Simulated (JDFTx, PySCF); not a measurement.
# CH4AlNO at 3 levels of theory: results, times and hardware

The system is CH4AlNO in a periodic box. A run at the G₀W₀@PBE0 level (8 atoms, 1×1×1 k mesh) needed 2.0 min in PySCF, on 2 threads of an Intel Xeon at 2.5 GHz (Skylake/Cascade Lake), building on an earlier run.

Cell: 8 atoms, edges of 12.000, 13.000 and 13.000 Å, angles of 90°. Single points, computed with PySCF 2.14.0. Settings: Gaussian basis pob-tzvp-rev2 (all-electron); a 1×1×1 k mesh; no spin polarisation; integrals read from an earlier run. Each run used 2 threads of an Intel Xeon at 2.5 GHz (Skylake/Cascade Lake).

| Method | Gap (eV) | Correlation energy (eV/atom) | Wall time | Notes |
| --- | --- | --- | --- | --- |
| RPA@PBE | – | −2.889 | 2.0 min | 8 frozen bands; time includes a second solve with a finite-size correction |
| G₀W₀@PBE0 | 9.42 | – | 2.0 min | 8 frozen bands |

No ratio is drawn from the two times, because of a start from an earlier run. The 9.42 eV of G₀W₀@PBE0 is a quasiparticle gap; its starting point has 5.36 eV.

Cell: 8 atoms, edges of 12.000, 13.000 and 13.000 Å, angles of 90°. Its atoms' positions may differ from those above. Single point with forces, computed with JDFTx 1.7.0 (patched build). Settings: plane waves to 1143 eV with PseudoDojo-SR-PBE-0.5-standard with smoothed tails; a 1×1×1 k mesh; no spin polarisation. PBE result: gap 2.42 eV, largest force 0.977 eV/Å.

The forces show that the atoms are well away from equilibrium.

The G₀W₀@PBE0 run was launched with `OMP_NUM_THREADS=2 python -u run.py > log`.

Each time is the wall time of a single run on a shared host, where other jobs can slow it. Gaps lie between the cell's highest filled and lowest empty level on the k mesh. The results hold for the settings shown, and need not be converged.
